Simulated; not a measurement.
# How long does CCSD(T) take for C2Mo2?

C2Mo2 has 4 atoms, and is taken here as neutral and with spin multiplicity 1. A run at the CCSD(T)/def2-TZVPP level (174 basis functions) finished in 2.4 min, on 4 threads of an Arm Neoverse V1, building on an earlier run.

Neighbour distances: Mo–Mo 2.16 Å, Mo–C 1.89 to 1.99 Å, C–C 1.36 Å. Single points, computed with an electronic-structure code. Settings: core potential. Each one ran with 4 threads of an Arm Neoverse V1.

| Method | Basis | Energy (hartree) | Correlation energy (hartree) | HOMO–LUMO gap (eV) | Wall time | Notes |
| --- | --- | --- | --- | --- | --- | --- |
| BLYP-D4 | def2-TZVP (142 functions) | −212.43398 | – | 0.54 | 3.9 s | no search from other starts; started from an earlier run |
| PBE-D4 | def2-TZVP (142 functions) | −212.45600 | – | 0.56 | 2.5 s | no search from other starts; started from an earlier run |
| r²SCAN-D4 | def2-TZVP (142 functions) | −212.48437 | – | 0.84 | 5.5 s | no search from other starts; started from an earlier run |
| HF | def2-TZVP (142 functions) | −210.50286 | – | 6.72 | 6.0 s | no search from other starts; started from an earlier run |
| HSE06-D4 | def2-TZVP (142 functions) | −212.32589 | – | 1.88 | 5.5 s | no search from other starts; started from an earlier run |
| PBE0-D4 | def2-TZVP (142 functions) | −212.32900 | – | 2.63 | 3.0 s | no search from other starts; started from an earlier run |
| r²SCAN0-D4 | def2-TZVP (142 functions) | −212.33711 | – | 2.92 | 8.6 s | no search from other starts; started from an earlier run |
| B2GP-PLYP | def2-mTZVPP (104 functions) | −211.97771 | – | – | 8.0 s | 2 frozen orbitals; also forces |
| MP2 | def2-TZVP (142 functions) | −211.83532 | −1.33244 | – | 9.5 s | 2 frozen orbitals; no search from other starts; started from an earlier run |
| RPA@PBE | def2-TZVP (142 functions) | −212.15180 | −1.74923 | – | 7.5 s | 2 frozen orbitals; no search from other starts; started from an earlier run |
| CCSD(T) | def2-TZVPP (174 functions) | −211.96792 | −1.45725 | – | 2.4 min | 2 frozen orbitals; no search from other starts; started from an earlier run |

No ratio to PBE-D4/def2-TZVP is drawn for the higher levels, because of different settings or a start from an earlier run. The T1 diagnostic reaches 0.086, so coupled cluster is less dependable here than usual.

The CCSD(T)/def2-TZVPP run was launched with `dft run in.yaml --threads 4 --pin off --events-out ev --progress --plain --max-ram 3916MiB`.

Times are wall-clock times, each measured once on a shared host, where other jobs can slow it. The times of the program are those of a development build of December 2026. Unless noted, its times include a search for a lower state from other starts. The results hold for the settings shown, and need not be converged.
